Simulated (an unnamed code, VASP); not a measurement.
# AlSeBr7: results and run times by method

The system is a crystal of composition AlSeBr7. A run at the HSE06 level (18 atoms, 2×2×2 k mesh) finished in 7.4 min in the unnamed code, on 6 threads of an AMD EPYC 7R43 (Zen 3).

Cell: 18 atoms, space group Pc, edges of 6.787, 6.626 and 14.765 Å, angles of 90°, 103.2° and 90°, 35.91 Å³ per atom. Single points with forces, stress, DOS, Bader charges, populations and fields on a grid, computed with the unnamed code. Settings: no spin polarisation. Hardware for each run: 6 threads of an AMD EPYC 7R43 (Zen 3).

| Method | Basis | k mesh | Gap (eV) | Pressure (GPa) | Largest force (eV/Å) | Wall time | Notes |
| --- | --- | --- | --- | --- | --- | --- | --- |
| r²SCAN | PAW (an earlier set), 500 eV | 4×4×2 | 2.43 | 0.0 | 0.009 | 2.5 min | also bands on a path |
| HSE06 | PAW (an earlier set), 420 eV | 2×2×2 | 3.19 | −0.1 | 0.350 | 7.4 min | also bands on a path |
| PBE0 | PAW (an earlier set), 420 eV | 2×2×2 | 3.90 | −0.1 | 0.382 | 3.0 min |  |

No ratio to r²SCAN is drawn for HSE06 or PBE0, since the runs differ in settings.

Starting cell: 18 atoms, space group Pc, edges of 6.707, 6.639 and 14.280 Å, angles of 90°, 101.2° and 90°, 34.65 Å³ per atom. Relaxation of cell and atoms, computed with the unnamed code. Settings: plane waves to 500 eV with PAW (an earlier set); a 4×4×2 k mesh; no spin polarisation. r²SCAN took 4.3 min on 6 threads of an AMD EPYC 7R43 (Zen 3). Result: relaxed volume 35.91 Å³/atom, gap 2.43 eV.

Cell: 18 atoms, space group Pc, edges of 6.707, 6.639 and 14.280 Å, angles of 90°, 101.2° and 90°, 34.65 Å³ per atom. Single point with forces, stress and field gradients, run with VASP 6.6.1. Settings: plane waves to 400 eV with PAW (Al, Br, Se); a 3×3×2 k mesh; no spin polarisation; PBE with 1 MPI rank on an Intel Xeon Platinum 8375C (Ice Lake). Result: gap 2.15 eV, pressure 0.8 GPa, largest force 0.029 eV/Å.

The HSE06 run was launched with `dft run input.yaml --threads 6 --pin off --max-ram 14336MiB --backend cpu --events-out ev --progress --plain --runs-dir out`.

Each time is the wall time of a single run on a host shared with other jobs, which makes it rough. The times of the unnamed code are those of a development build of December 2026. Gaps are read on the k mesh, which can miss the band edges. Results belong to these settings; their convergence is not shown here.
